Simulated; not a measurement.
# C2H6FGeN at 11 levels of theory: results, times and hardware

C2H6FGeN (SMILES NC(F)=[CH][GeH3]) has 11 atoms, and is taken here as neutral and with spin multiplicity 1. A run at the CCSD(T)/def2-TZVPP level (256 basis functions) needed 5.7 min, on 4 threads of an Arm Neoverse V1. Every run below took under ten minutes.

Neighbour distances include: Ge–C 1.92 Å, C–F 1.34 Å, C–N 1.37 Å, C–C 1.33 Å. Single points, run with an electronic-structure code. Each one ran with 4 threads of an Arm Neoverse V1.

| Method | Basis | Energy (hartree) | Correlation energy (hartree) | HOMO–LUMO gap (eV) | Dipole (D) | Wall time | Notes |
| --- | --- | --- | --- | --- | --- | --- | --- |
| LDA | def2-TZVPP (256 functions) | −2306.51335 | – | 4.80 | – | 1.6 s |  |
| BLYP-D4 | def2-TZVPP (256 functions) | −2311.49929 | – | 4.79 | – | 2.8 s |  |
| B97M-V | def2-TZVPP (256 functions) | −2311.06547 | – | 5.38 | – | 12 s |  |
| r²SCAN-D4 | def2-TZVPP (256 functions) | −2311.36805 | – | 5.32 | 3.09 | 6.5 s | also forces |
| HSE06-D4 | def2-TZVPP (256 functions) | −2310.97147 | – | 6.16 | – | 4.1 s |  |
| PBE0-D4 | def2-TZVPP (256 functions) | −2310.98298 | – | 6.93 | – | 3.7 s |  |
| r²SCANh-D4 | def2-TZVPP (256 functions) | −2311.34775 | – | 6.10 | – | 6.5 s |  |
| B2PLYP | def2-TZVPP (256 functions) | −2310.95429 | – | – | – | 8.0 s | 13 frozen orbitals |
| MP2 | def2-QZVPP (497 functions) | −2309.97247 | −1.36430 | – | – | 36 s | 13 frozen orbitals |
| RPA@PBE | def2-TZVPP (256 functions) | −2310.12916 | −1.64697 | – | – | 7.0 s | 13 frozen orbitals |
| CCSD(T) | def2-TZVPP (256 functions) | −2309.66626 | −1.11050 | – | – | 5.7 min | 13 frozen orbitals |

At the same numerical settings on the same kind of machine, B2PLYP/def2-TZVPP took about 5.2 times as long as LDA/def2-TZVPP, RPA@PBE/def2-TZVPP about 4.5 times and CCSD(T)/def2-TZVPP about 220 times. No ratio to LDA/def2-TZVPP is drawn for r²SCAN-D4/def2-TZVPP or MP2/def2-QZVPP, since the runs differ in settings.

The CCSD(T)/def2-TZVPP run was launched with `dft run in.yaml --threads 4 --pin off --events-out ev --progress --plain --max-ram 10444MiB`.

Each time is the wall time of a single run on a shared host, where other jobs can slow it. The program was a development build of December 2026, and later builds may differ in speed. Unless noted, its times include a search for a lower state from other starts. Results belong to these settings; their convergence is not shown here.
